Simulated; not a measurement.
# B4H8O10: results and run times by method

B4H8O10 has 22 atoms, and is taken here with a charge of +1 and with spin multiplicity 2. A run at the HSE06-D3(BJ)/6-31++G** level (300 basis functions) took 67 s, on 4 threads of an Arm Neoverse V2.

Neighbour distances: B–O 1.36 to 1.41 Å, O–H 0.97 to 0.99 Å. No bond of normal length joins B3H5O7 and BH3O3, which come within 1.89 Å. Single points, computed with an electronic-structure code. Settings: no search from other starts. Hardware for each run: 4 threads of an Arm Neoverse V2.
- PBE-D4 (def2-SVP, 236 functions; unrestricted; started from an earlier run): 14 s; energy −855.19532 hartree
- HF (def2-SVP, 236 functions; unrestricted; started from an earlier run): 9.5 s; energy −851.66195 hartree
- HSE06-D3(BJ) (6-31++G**, 300 functions; restricted open-shell; also forces): 67 s; energy −855.80418 hartree
- PBE0-D4 (def2-SVP, 236 functions; unrestricted): 20 s; energy −855.17594 hartree

No ratio to PBE-D4/def2-SVP is drawn for HSE06-D3(BJ)/6-31++G** or PBE0-D4/def2-SVP, since the runs differ in settings.

The HSE06-D3(BJ)/6-31++G** run was launched with `dft run in.yaml --threads 4 --pin off --events-out ev --progress --plain --max-ram 6963MiB`.

Times are wall-clock times, each measured once on a host shared with other jobs, which makes it rough. The program was a development build of December 2026, and later builds may differ in speed. The results hold for the settings shown, and need not be converged.
